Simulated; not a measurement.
CH6AlBGe: results and run times by method

CH6AlBGe has 10 atoms, and is taken here as neutral and with spin multiplicity 1. A run at the r²SCAN-D4/def2-SVP level (108 basis functions) took 1.2 s, on 2 threads of an Intel Xeon 6975P-C (Granite Rapids).

Neighbour distances include: Al–Ge 2.76 Å, B–Ge 2.04 Å, Al–C 2.24 Å, Al–B 2.39 Å. Single points, computed with an electronic-structure code. Each one ran with 2 threads of an Intel Xeon 6975P-C (Granite Rapids).

Method     Basis                     Energy (hartree)  HOMO–LUMO gap (eV)  Wall time  Notes
r²SCAN-D4  def2-SVP (108 functions)  −2385.44579       3.18                1.2 s      no search from other starts
HF         STO-3G (43 functions)     −2355.88352       –                   0.16 s

No cost ratio is given, since the runs differ in settings.

The r²SCAN-D4/def2-SVP run was launched with:
    dft run input.yaml --threads 2 --pin off --max-ram 4350MiB --events-out events.jsonl --progress --plain --runs-dir runs

Each time is the wall time of a single run on a host shared with other jobs, which makes it rough. The times of the program are those of a development build of December 2026. Unless noted, its times include a search for a lower state from other starts. Results belong to these settings; their convergence is not shown here.
